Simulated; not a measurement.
How long does PBE0 take for Si2NO?

Si2NO (SMILES O=[Si]=[N+]=[Si]) has 4 atoms, and is taken here with a charge of +1 and with spin multiplicity 3, which need not be its ground state. A run at the PBE0/def2-TZVPD level (163 basis functions) needed 25 s, on 1 thread of an Intel Xeon 6975P-C (Granite Rapids). Every run below took under a minute.

Neighbour distances: Si–O 1.51 Å, Si–N 1.61 to 1.63 Å. Single point, computed with an electronic-structure code. Settings: def2-TZVPD (163 functions); unrestricted. PBE0 took 25 s on 1 thread of an Intel Xeon 6975P-C (Granite Rapids). Result: energy −708.20790 hartree.

Another geometry was used too. Neighbour distances: Si–O 1.48 Å, Si–N 1.63 to 1.65 Å. Single point, computed with an electronic-structure code. Settings: def2-SVP (64 functions); unrestricted; no search from other starts. r²SCAN-D4 took 10 s on 1 thread of an Intel Xeon 6975P-C (Granite Rapids). Result: energy −708.10995 hartree.

The PBE0/def2-TZVPD run was launched with:
    dft run input.yaml --threads 1 --pin off --max-ram 2610MiB --events-out events.jsonl --progress --plain --runs-dir runs

Times are wall-clock times, each measured once on a host shared with other jobs, which makes it rough. The times of the program are those of a development build of December 2026. Unless noted, its times include a search for a lower state from other starts. Results belong to these settings; their convergence is not shown here.
